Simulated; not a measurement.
# TeF6: results and run times by method

The system is a crystal of composition TeF6. A run at the HSE06 level (7 atoms, 4×4×4 k mesh) took 85 s, on 4 threads of an Arm Neoverse V1. Every run below took under five minutes.

Cell: 7 atoms, space group R-3, edges of 5.377 Å, angles of 54.6°, 13.72 Å³ per atom. Single points with forces, stress and bands on a path, run with an electronic-structure code. Settings: no spin polarisation. Hardware for each run: 4 threads of an Arm Neoverse V1.

| Method | Basis | k mesh | Gap (eV) | Pressure (GPa) | Largest force (eV/Å) | Wall time |
| --- | --- | --- | --- | --- | --- | --- |
| PBE | PAW, 420 eV | 6×6×6 | 4.84 | 7.3 | 0.675 | 5.0 s |
| r²SCAN | PAW, 500 eV | 6×6×6 | 5.66 | 0.9 | 0.028 | 8.5 s |
| HSE06 | PAW, 420 eV | 4×4×4 | 7.20 | 0.4 | 0.372 | 85 s |
| PBE0 | PAW, 420 eV | 4×4×4 | 7.98 | 0.4 | 0.362 | 78 s |

No ratio to PBE is drawn for r²SCAN, HSE06 or PBE0, since the runs differ in settings.

Starting cell: 7 atoms, space group R-3, edges of 5.945 Å, angles of 55°, 18.77 Å³ per atom. Relaxation of cell and atoms, computed with an electronic-structure code. Settings: plane waves to 500 eV with PAW; a 6×6×6 k mesh; no spin polarisation. r²SCAN+rVV10 took 63 s on 4 threads of an Arm Neoverse V1. Result: relaxed volume 13.77 Å³/atom, gap 5.64 eV.

The HSE06 run was launched with `dft run input.yaml --threads 4 --pin off --max-ram 5529MiB --backend cpu --events-out ev --progress --plain --runs-dir out`.

Times are wall-clock times, each measured once on a shared host, where other jobs can slow it. The program was a development build of December 2026, and later builds may differ in speed. Gaps are read on the k mesh, which can miss the band edges. Results belong to these settings; their convergence is not shown here.
